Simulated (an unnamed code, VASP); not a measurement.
# MgSi23O47 at 3 levels of theory: results, times and hardware

The system is a supercell of composition MgSi23O47. A run at the HSE06 level (71 atoms, 1×1×1 k mesh) finished in 16 s in the unnamed code, on one NVIDIA H100 GPU and 4 threads of an AMD EPYC 7R13 (Zen 3).

Cell: 71 atoms, edges of 10.042, 10.042 and 11.019 Å, angles of 90°, 90° and 120°, 13.55 Å³ per atom. Single points with forces, run with the unnamed code. Settings: no spin polarisation. Each one ran with one NVIDIA H100 GPU and 4 threads of an AMD EPYC 7R13 (Zen 3).

| Method | Basis | k mesh | Gap (eV) | Largest force (eV/Å) | Wall time |
| --- | --- | --- | --- | --- | --- |
| PBE | PAW (an earlier set), 420 eV | 1×1×1 shifted | 4.58 | 0.024 | 5.8 s |
| r²SCAN | PAW (an earlier set), 500 eV | 1×1×1 | 4.68 | 0.634 | 4.7 s |
| HSE06 | PAW (an earlier set), 420 eV | 1×1×1 | 5.81 | 0.804 | 16 s |

No ratio to PBE is drawn for r²SCAN or HSE06, since the runs differ in settings.

The cell is the same as above. Single points with forces and stress, run with VASP 6.6.1. Settings: a 1×1×1 k mesh; no spin polarisation.

| Method | Basis | Gap (eV) | Pressure (GPa) | Largest force (eV/Å) | Hardware | Notes |
| --- | --- | --- | --- | --- | --- | --- |
| PBE | PAW (Mg, O, Si), 520 eV | 4.05 | 0.1 | 0.119 | 1 MPI rank, Intel Xeon Platinum 8259CL (Cascade Lake) | also fields on a grid |
| r²SCAN | PAW (Mg, O, Si), 580 eV | 4.66 | −5.0 | 0.580 | 1 MPI rank, Intel Xeon |  |
| HSE06 | PAW (Mg, O, Si), 520 eV | 5.80 | −5.1 | 0.769 | 1 × NVIDIA H100 + 4 MPI ranks, AMD EPYC 7R13 (Zen 3) | PRECFOCK = Fast |

From PBE to HSE06 the gap goes from 4.05 to 5.80 eV.

Each step of the HSE06 (VASP) run was launched with `mpirun -np 4 vasp_gam > vasp.out`.

Each time is the wall time of a single run on a host shared with other jobs, which makes it rough. Other jobs may have used the GPU too. The times of the unnamed code are those of a development build of December 2026. Gaps lie between the cell's highest filled and lowest empty level on the k mesh. The 1×1×1 mesh is coarse, and a denser one would cost more. The results hold for the settings shown, and need not be converged.
